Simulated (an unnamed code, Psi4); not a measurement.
# The cost of calculations on CH4InN

CH4InN (SMILES C=[N][InH2]) has 7 atoms, and is taken here as neutral and with spin multiplicity 1. A run at the CCSD(T)/def2-TZVPP level (168 basis functions) needed 37 s in the unnamed code, on 2 threads of an AMD EPYC 7B13 (Zen 3).

Neighbour distances: In–N 2.09 Å, C–N 1.26 Å, In–H 1.71 to 1.73 Å, C–H 1.10 to 1.11 Å. Single points, run with the unnamed code. Settings: core potential. Hardware for each run: 2 threads of an AMD EPYC 7B13 (Zen 3).

| Method | Basis | Energy (hartree) | Correlation energy (hartree) | HOMO–LUMO gap (eV) | Dipole (D) | Wall time | Notes |
| --- | --- | --- | --- | --- | --- | --- | --- |
| LDA | def2-TZVPP (168 functions) | −284.21911 | – | 2.20 | – | 0.95 s |  |
| BLYP-D4 | def2-TZVPP (168 functions) | −285.30693 | – | 2.29 | – | 1.7 s |  |
| B97M-V | def2-TZVPP (168 functions) | −285.37160 | – | 2.72 | – | 5.5 s |  |
| r²SCAN-D4 | def2-TZVPP (168 functions) | −285.38804 | – | 2.82 | 1.33 | 3.2 s | also forces |
| HSE06-D4 | def2-TZVPP (168 functions) | −285.25319 | – | 3.62 | – | 2.3 s |  |
| PBE0-D4 | def2-TZVPP (168 functions) | −285.26014 | – | 4.38 | – | 2.0 s |  |
| r²SCANh-D4 | def2-TZVPP (168 functions) | −285.36809 | – | 3.57 | – | 3.6 s |  |
| PBE-QIDH | def2-TZVPP (168 functions) | −285.03563 | – | – | – | 4.1 s | 6 frozen orbitals |
| MP2 | def2-QZVPP (316 functions) | −284.70855 | −0.86756 | – | – | 12 s | 6 frozen orbitals |
| RPA@PBE | def2-TZVPP (168 functions) | −284.81288 | −1.02397 | – | – | 3.9 s | 6 frozen orbitals |
| CCSD(T) | def2-TZVPP (168 functions) | −284.53290 | −0.69794 | – | – | 37 s | 6 frozen orbitals |

With matching settings and hardware, PBE-QIDH/def2-TZVPP took about 2.5 times as long as BLYP-D4/def2-TZVPP, RPA@PBE/def2-TZVPP about 2.4 times and CCSD(T)/def2-TZVPP about 22 times. No ratio to BLYP-D4/def2-TZVPP is drawn for r²SCAN-D4/def2-TZVPP or MP2/def2-QZVPP, since the runs differ in settings.

Another geometry was used too. Neighbour distances: In–N 2.15 Å, C–N 1.25 Å, In–H 1.75 to 1.76 Å, C–H 1.09 to 1.11 Å. Single points, run with Psi4 1.11. Settings: def2-SVP (74 functions); core potential. Hardware for each run: 1 thread of an Intel Xeon Platinum 8259CL (Cascade Lake).

| Method | Energy (hartree) | Correlation energy (hartree) | HOMO–LUMO gap (eV) | Dipole (D) | Notes |
| --- | --- | --- | --- | --- | --- |
| ωB97M-V | −285.14772 | – | 8.14 | 1.41 |  |
| B2PLYP | −284.87019 | – | – | – | 6 frozen orbitals; density fitting for correlation |
| MP3 | −284.12008 | −0.40982 | – | – | 6 frozen orbitals |

No ratio to ωB97M-V is drawn for B2PLYP or MP3, since the runs differ in settings.

The CCSD(T)/def2-TZVPP run was launched with `dft run in.yaml --threads 2 --pin off --events-out ev --progress --plain --max-ram 4352MiB`.

Each time is the wall time of a single run on a shared host, where other jobs can slow it. The unnamed code was a development build of December 2026, and later builds may differ in speed. Unless noted, its times include a search for a lower state from other starts. The results hold for the settings shown, and need not be converged.
